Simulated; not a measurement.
# What HF and r²SCAN cost for Si2PF2

Si2PF2 (SMILES F[Si](F)=[Si]=[P-]) has 5 atoms, and is taken here with a charge of −1 and with spin multiplicity 1. A run at the r²SCAN-D4/def2-SVPD level (118 basis functions) finished in 2.1 s, on 2 threads of an Arm Neoverse V2. Every run below took under ten seconds.

Neighbour distances: Si–P 2.04 Å, Si–Si 2.25 Å, Si–F 1.68 Å. Single points, computed with an electronic-structure code. Each one ran with 2 threads of an Arm Neoverse V2.

| Method | Basis | Energy (hartree) | HOMO–LUMO gap (eV) | Wall time | Notes |
| --- | --- | --- | --- | --- | --- |
| r²SCAN-D4 | def2-SVPD (118 functions) | −1119.56955 | 2.11 | 2.1 s | no search from other starts |
| HF | STO-3G (37 functions) | −1103.95190 | – | 0.18 s |  |

No cost ratio is given, since the runs differ in settings.

The r²SCAN-D4/def2-SVPD run was launched with `dft run input.yaml --threads 2 --pin off --max-ram 4350MiB --events-out events.jsonl --progress --plain --runs-dir runs`.

Each time is the wall time of a single run on a host shared with other jobs, which makes it rough. The program was a development build of December 2026, and later builds may differ in speed. Unless noted, its times include a search for a lower state from other starts. Results belong to these settings; their convergence is not shown here.
